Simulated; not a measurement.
# InSiH3F2: results and run times by method

InSiH3F2 (SMILES F[SiH2][InH][F]) has 7 atoms, and is taken here as neutral and with spin multiplicity 1. A run at the CCSD(T)/def2-SVP level (87 basis functions) finished in 24 s, on 1 thread of an AMD EPYC (Zen 3). Every run below took under a minute.

Neighbour distances include: In–Si 2.58 Å, In–F 1.98 Å, Si–F 1.63 Å, In–H 1.72 Å. Single points, run with an electronic-structure code. Settings: core potential. Hardware for each run: 1 thread of an AMD EPYC (Zen 3).

| Method | Basis | Energy (hartree) | Correlation energy (hartree) | HOMO–LUMO gap (eV) | Dipole (D) | Wall time | Notes |
| --- | --- | --- | --- | --- | --- | --- | --- |
| PBE0 | def2-TZVPD (206 functions) | −680.98445 | – | 5.77 | 1.88 | 27 s | also forces |
| MP2 | def2-TZVPP (196 functions) | −679.86114 | −0.90882 | – | – | 16 s | 11 frozen orbitals |
| CCSD(T) | def2-SVP (87 functions) | −679.17475 | −0.59720 | – | – | 24 s | 11 frozen orbitals |

No ratio to PBE0/def2-TZVPD is drawn for MP2/def2-TZVPP or CCSD(T)/def2-SVP, since the runs differ in settings.

Another geometry was used too. Neighbour distances include: In–Si 2.59 Å, In–F 2.00 Å, Si–F 1.62 Å, In–H 1.77 Å. Single point, run with an electronic-structure code. Settings: def2-SVP (87 functions); no search from other starts; core potential. r²SCAN-D4 took 5.7 s on 1 thread of an AMD EPYC (Zen 3). Result: energy −680.88171 hartree, HOMO–LUMO gap 4.22 eV.

The CCSD(T)/def2-SVP run was launched with `dft run input.yaml --threads 1 --pin off --max-ram 2610MiB --events-out events.jsonl --progress --plain --runs-dir runs`.

Each time is the wall time of a single run on a shared host, where other jobs can slow it. The program was a development build of December 2026, and later builds may differ in speed. Unless noted, its times include a search for a lower state from other starts. Results belong to these settings; their convergence is not shown here.
